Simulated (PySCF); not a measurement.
# Timings for C6H5SSe: BP86 and PBE0

C6H5SSe (SMILES Sc1cccc([Se-])c1) has 13 atoms, and is taken here with a charge of −1 and with spin multiplicity 1. An NMR calculation at the PBE0/pcSseg-1 level (192 basis functions) took 36 s in PySCF, on 1 thread of an Intel Xeon Platinum 8488C (Sapphire Rapids).

Neighbour distances include: C–Se 1.87 Å, C–S 1.79 Å, C–C 1.38 to 1.39 Å, S–H 1.33 Å. NMR calculations, run with PySCF 2.14.0 (with in-house routines). Settings: density fitting. Hardware for each run: 1 thread of an Intel Xeon Platinum 8488C (Sapphire Rapids).

| Method | Basis | Mean C shielding (ppm) | Mean H shielding (ppm) | HOMO–LUMO gap (eV) | Wall time | Notes |
| --- | --- | --- | --- | --- | --- | --- |
| BP86 | def2-SVPD (228 functions) | 63.6 | 25.76 | 2.41 | 58 s | also fields on a grid |
| PBE0 | pcSseg-1 (192 functions) | 48.9 | 25.77 | 4.05 | 36 s | also field gradients and a triplet excitation |

No cost ratio is given, since the runs differ in settings.

Times are wall-clock times, each measured once on a shared host, where other jobs can slow it. The results hold for the settings shown, and need not be converged.
